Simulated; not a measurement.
Timings for CH3ClMoO3: HF and r²SCAN

CH3ClMoO3 has 9 atoms, and is taken here as neutral and with spin multiplicity 1. A run at the r²SCAN-D4/def2-SVP level (120 basis functions) took 3.3 s, on 2 threads of an Intel Xeon Platinum 8259CL (Cascade Lake).

Neighbour distances include: Mo–Cl 2.10 Å, Mo–O 1.74 to 2.02 Å, Mo–C 2.15 Å, O–O 1.25 to 1.44 Å. Single points, computed with an electronic-structure code. Each one ran with 2 threads of an Intel Xeon Platinum 8259CL (Cascade Lake).

Method     Basis                     Energy (hartree)  HOMO–LUMO gap (eV)  Wall time  Notes
r²SCAN-D4  def2-SVP (120 functions)  −793.26022        0.47                3.3 s      no search from other starts; core potential
HF         STO-3G (59 functions)     −4651.02399       –                   2.9 s

No cost ratio is given, since the runs differ in settings.

The r²SCAN-D4/def2-SVP run was launched with:
    dft run input.yaml --threads 2 --pin off --max-ram 5220MiB --events-out events.jsonl --progress --plain --runs-dir runs

Times are wall-clock times, each measured once on a shared host, where other jobs can slow it. The program was a development build of December 2026, and later builds may differ in speed. Unless noted, its times include a search for a lower state from other starts. Results belong to these settings; their convergence is not shown here.
